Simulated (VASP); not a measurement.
# Co16O at 2 levels of theory: results, times and hardware

The system is a supercell of composition Co16O. A run at the r²SCAN level (17 atoms, 4×4×2 k mesh) needed 1.8 h in VASP, with 1 MPI rank on an Intel Xeon.

Cell: 17 atoms, edges of 4.985, 4.985 and 8.065 Å, angles of 90°, 90° and 120°, 10.21 Å³ per atom. Single points with forces, stress and populations, computed with VASP 6.6.1. Settings: a 4×4×2 k mesh; spin-polarised.

| Method | Basis | Gap (eV) | Pressure (GPa) | Largest force (eV/Å) | Net moment (μB) | Wall time | Hardware | Notes |
| --- | --- | --- | --- | --- | --- | --- | --- | --- |
| PBE | PAW (Co, O), 520 eV | none | 15.2 | 0.108 | 24.91 | 52 min | 1 MPI rank, AMD EPYC (Zen 4) | also fields on a grid |
| r²SCAN | PAW (Co, O), 580 eV | none | 10.7 | 0.716 | 26.86 | 1.8 h | 1 MPI rank, Intel Xeon |  |

No ratio is drawn from the two times, since the runs differ in hardware and settings. The time of r²SCAN includes a first step with PBE, which took 51 min.

Each step of the r²SCAN run was launched with `mpirun -np 1 vasp_std > vasp.out`.

Times are wall-clock times, each measured once on a host shared with other jobs, which makes it rough. Results belong to these settings; their convergence is not shown here.
